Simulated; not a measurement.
# The cost of calculations on C3H6OSi

C3H6OSi (SMILES OCC#C[SiH3]) has 11 atoms, and is taken here as neutral and with spin multiplicity 3, which need not be its ground state. A run at the B2PLYP/def2-SVP level (104 basis functions) needed 7.5 s, on 4 threads of an Arm Neoverse V1. Every run below took under a minute.

Neighbour distances include: Si–C 1.82 Å, C–O 1.41 Å, C–C 1.21 to 1.46 Å, Si–H 1.48 Å. Single point, computed with an electronic-structure code. Settings: def2-SVP (104 functions); unrestricted. B2PLYP (9 frozen orbitals) took 7.5 s on 4 threads of an Arm Neoverse V1. Result: energy −481.80610 hartree.

Another geometry was used too. Neighbour distances include: Si–C 2.01 Å, C–O 1.66 Å, C–C 1.14 to 1.47 Å, Si–H 1.23 to 1.67 Å. No bond of normal length joins C3H5OSi and H, which come within 1.26 Å. The geometry need not be a minimum. Single point with forces, run with an electronic-structure code. Settings: pcseg-2 (238 functions); unrestricted. r²SCAN took 15 s on 4 threads of an Arm Neoverse V1. Result: energy −482.10002 hartree, dipole 1.34 D.

The B2PLYP/def2-SVP run was launched with `dft run in.yaml --threads 4 --pin off --events-out ev --progress --plain --max-ram 10444MiB`.

Each time is the wall time of a single run on a host shared with other jobs, which makes it rough. The times of the program are those of a development build of December 2026. Unless noted, its times include a search for a lower state from other starts. Results belong to these settings; their convergence is not shown here.
